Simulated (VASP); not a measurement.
# The cost of calculations on Cs4CO12I3

The system is a supercell of composition Cs4CO12I3 with a charge of −1 per cell. A run at the r²SCAN level (20 atoms, 3×3×3 k mesh) needed 28 min in VASP, with 1 MPI rank on an Intel Xeon Platinum 8175M (Skylake).

Cell: 20 atoms, edges of 8.075 Å, angles of 109.5°, 20.27 Å³ per atom. Single points with forces and stress, computed with VASP 6.6.1. Settings: plane waves to 520 eV with PAW (C, Cs_sv, I, O); a 3×3×3 k mesh; no spin polarisation.
- PBE (also fields on a grid): 3.3 min with 1 MPI rank on an Intel Xeon Platinum 8488C (Sapphire Rapids); no gap, largest force 0.001 eV/Å
- r²SCAN (also field gradients): 28 min with 1 MPI rank on an Intel Xeon Platinum 8175M (Skylake); no gap, largest force 0.038 eV/Å

No ratio is drawn from the two times, since the runs differ in hardware and settings. The time of r²SCAN includes a first step with PBE, which took 8.3 min.

Each step of the r²SCAN run was launched with `mpirun -np 1 vasp_std > vasp.out`.

Times are wall-clock times, each measured once on a shared host, where other jobs can slow it. Results belong to these settings; their convergence is not shown here.
